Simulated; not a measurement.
What PBE and PBE0 cost for Co5O4

Co5O4 has 9 atoms, and is taken here with a charge of +1 and with spin multiplicity 1. A run at the PBE0-D4/def2-TZVP level (349 basis functions) took 4.7 min, on 4 threads of an Arm Neoverse V2, building on an earlier run. Every run below took under five minutes.

Neighbour distances: Co–Co 2.20 to 2.67 Å, Co–O 1.63 to 1.71 Å. Single points, computed with an electronic-structure code. Settings: def2-TZVP (349 functions); no search from other starts; started from an earlier run. Each one ran with 4 threads of an Arm Neoverse V2.

Method     Energy (hartree)  HOMO–LUMO gap (eV)  Wall time  Notes
PBE-D4     −7213.34375       –                   40 s       also forces
r²SCAN-D4  −7214.43708       0.19                83 s
PBE0-D4    −7212.92087       1.79                4.7 min

No ratio to PBE-D4 is drawn for r²SCAN-D4 or PBE0-D4, since the runs differ in settings.

The PBE0-D4 run was launched with:
    dft run in.yaml --threads 4 --pin off --events-out ev --progress --plain --max-ram 6963MiB

Times are wall-clock times, each measured once on a host shared with other jobs, which makes it rough. The times of the program are those of a development build of December 2026. The results hold for the settings shown, and need not be converged.
